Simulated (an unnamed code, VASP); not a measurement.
How long does r²SCAN take for Mg4Si12C12?

The system is an interface cell of composition Mg4Si12C12. A relaxation of the atoms and part of the cell at the r²SCAN level (28 atoms, 12×12×1 k mesh) finished in 3.9 min in the unnamed code, on 8 threads of an Intel Xeon at 2.7 GHz.

Cell: 28 atoms, edges of 3.095, 3.095 and 40.785 Å, angles of 90°, 90° and 120°. Single point with forces and stress, run with VASP 6.6.1. Settings: plane waves to 520 eV with PAW (C, Mg, Si); a 12×12×1 k mesh; no spin polarisation; PBE. Result: no gap, largest force 0.022 eV/Å.

Another structure of this composition, at the start: 28 atoms, edges of 3.078, 3.078 and 40.156 Å, angles of 90°, 90° and 120°. Relaxation of the atoms and part of the cell, computed with the unnamed code. Further output: populations and fields on a grid. Settings: plane waves to 500 eV with PAW; a 12×12×1 k mesh; no spin polarisation. r²SCAN took 3.9 min on 8 threads of an Intel Xeon at 2.7 GHz. Result: no gap.

The r²SCAN run was launched with:
    dft run input.yaml --threads 8 --pin off --max-ram 20480MiB --backend cpu --events-out ev --progress --plain --runs-dir out

Each time is the wall time of a single run on a shared host, where other jobs can slow it. The unnamed code was a development build of December 2026, and later builds may differ in speed. Results belong to these settings; their convergence is not shown here.
